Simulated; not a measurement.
# How long does PBE0 take for ZrAlH3OF4?

ZrAlH3OF4 has 10 atoms, and is taken here as neutral and with spin multiplicity 1. A geometry optimisation at the PBE0-D4/def2-SVP level (134 basis functions) finished in 71 s, on 4 threads of an Intel Xeon Platinum 8259CL (Cascade Lake). Every run below took under five minutes.

Neighbour distances at the start: Zr–F 1.89 to 1.95 Å, Al–O 1.73 Å, Al–H 1.58 to 1.59 Å, O–H 0.98 Å. No bond of normal length joins ZrF4 and AlH3O, which come within 2.13 Å. Geometry optimisation, run with an electronic-structure code. Settings: def2-SVP (134 functions); core potential. PBE0-D4 took 71 s on 4 threads of an Intel Xeon Platinum 8259CL (Cascade Lake). Result: energy −765.29700 hartree, dipole 2.45 D.

Neighbour distances at the start: Zr–F 1.90 to 1.95 Å, Al–O 1.71 Å, Al–H 1.57 to 1.58 Å, O–H 0.97 Å. No bond of normal length joins ZrF4 and AlH3O, which come within 2.13 Å. Geometry optimisation, run with an electronic-structure code. Settings: def2-SVP (134 functions); core potential. HF took 64 s on 2 threads of an Arm Neoverse V1. Result: energy −762.80751 hartree, dipole 2.72 D.

The PBE0-D4 run was launched with `dft run input.yaml --threads 4 --pin off --max-ram 5120MiB --backend cpu --events-out ev --progress --plain --runs-dir out`.

Each time is the wall time of a single run on a host shared with other jobs, which makes it rough. The times of the program are those of a development build of December 2026. Unless noted, its times include a search for a lower state from other starts. Results belong to these settings; their convergence is not shown here.
